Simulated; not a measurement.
# Timings for MoN2H2Cl2: PBE, CCSD(T) and more

MoN2H2Cl2 (SMILES [NH]=[Mo](=[NH])([Cl])[Cl]) has 7 atoms, and is taken here as neutral and with spin multiplicity 3, which need not be its ground state. A run at the CCSD(T)/def2-SVP level (105 basis functions) finished in 4.2 min, on 1 thread of an Intel Xeon 6975P-C (Granite Rapids).

Neighbour distances: Mo–Cl 2.27 Å, Mo–N 1.71 Å, N–H 1.01 Å. Single points, run with an electronic-structure code. Settings: def2-SVP (105 functions); unrestricted; core potential. Each one ran with 1 thread of an Intel Xeon 6975P-C (Granite Rapids).

| Method | Energy (hartree) | Correlation energy (hartree) | Wall time | Notes |
| --- | --- | --- | --- | --- |
| BLYP | −1098.89928 | – | 35 s |  |
| PBE | −1098.48738 | – | 33 s |  |
| HF | −1096.17811 | – | 44 s |  |
| MP2 | −1097.11473 | −0.93662 | 43 s | 12 frozen orbitals |
| CCSD(T) | −1097.18707 | −1.00896 | 4.2 min | 12 frozen orbitals |

No ratio to PBE is drawn for MP2 or CCSD(T), because of different settings or searches for a lower state. ⟨S²⟩ of the unrestricted determinant reaches 2.20, against 2.00 for a pure spin state. MP2 gives 93 % of the correlation energy of CCSD(T).

Another geometry was used too. Neighbour distances: Mo–Cl 2.29 Å, Mo–N 1.73 Å, N–H 1.03 Å. Single points, run with an electronic-structure code. Settings: def2-TZVP (188 functions); unrestricted; no search from other starts; core potential. Hardware for each run: 4 threads of an Intel Xeon Platinum 8259CL (Cascade Lake).

| Method | Energy (hartree) | Wall time | Notes |
| --- | --- | --- | --- |
| PBE-D4 | −1098.97607 | 6.5 s | started from an earlier run |
| r²SCAN-D4 | −1099.35180 | 11 s | started from an earlier run |
| PBE0-D4 | −1098.97940 | 17 s |  |

No ratio to PBE-D4 is drawn for r²SCAN-D4 or PBE0-D4, because of different settings or a start from an earlier run.

The CCSD(T)/def2-SVP run was launched with `dft run input.yaml --threads 1 --pin off --max-ram 2610MiB --events-out events.jsonl --progress --plain --runs-dir runs`.

Times are wall-clock times, each measured once on a shared host, where other jobs can slow it. The times of the program are those of a development build of December 2026. Unless noted, its times include a search for a lower state from other starts. The results hold for the settings shown, and need not be converged.
